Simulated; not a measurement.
# CH5ClFGaSi at 8 levels of theory: results, times and hardware

CH5ClFGaSi (SMILES F[CH]([GaH2])[SiH2]Cl) has 10 atoms, and is taken here as neutral and with spin multiplicity 1. A run at the CCSD(T)/def2-TZVPP level (264 basis functions) took 5.0 min, on 4 threads of an Arm Neoverse V1.

Neighbour distances include: Ga–C 2.00 Å, Si–Cl 2.05 Å, Si–C 1.87 Å, C–F 1.40 Å. Single points, computed with an electronic-structure code. Each run used 4 threads of an Arm Neoverse V1.

| Method | Basis | Energy (hartree) | Correlation energy (hartree) | HOMO–LUMO gap (eV) | Dipole (D) | Wall time | Notes |
| --- | --- | --- | --- | --- | --- | --- | --- |
| PBE-D4 | def2-TZVPP (264 functions) | −2814.82515 | – | 3.69 | 1.98 | 3.3 s | also forces |
| r²SCAN-D4 | def2-TZVPP (264 functions) | −2815.47035 | – | 4.24 | 2.09 | 7.0 s | also forces |
| PBE0-D4 | def2-TZVPP (264 functions) | −2814.93630 | – | 5.80 | – | 4.9 s |  |
| ωB97M-V | def2-TZVPP (264 functions) | −2815.40300 | – | 9.67 | 2.21 | 17 s | also forces |
| ωB97X-V | def2-TZVPP (264 functions) | −2815.26792 | – | 10.03 | – | 12 s |  |
| B2PLYP | def2-TZVPP (264 functions) | −2814.89235 | – | – | – | 7.5 s | 21 frozen orbitals |
| MP2 | def2-QZVPP (493 functions) | −2813.33819 | −1.27141 | – | – | 29 s | 21 frozen orbitals |
| CCSD(T) | def2-TZVPP (264 functions) | −2813.03947 | −1.04130 | – | – | 5.0 min | 21 frozen orbitals |

On like hardware and at like settings, r²SCAN-D4/def2-TZVPP took about 2.1 times as long as PBE-D4/def2-TZVPP, and ωB97M-V/def2-TZVPP about 5.1 times. No ratio to PBE-D4/def2-TZVPP is drawn for the other higher levels, since the runs differ in settings.

The CCSD(T)/def2-TZVPP run was launched with `dft run in.yaml --threads 4 --pin off --events-out ev --progress --plain --max-ram 10444MiB`.

Times are wall-clock times, each measured once on a host shared with other jobs, which makes it rough. The program was a development build of December 2026, and later builds may differ in speed. Unless noted, its times include a search for a lower state from other starts. The results hold for the settings shown, and need not be converged.
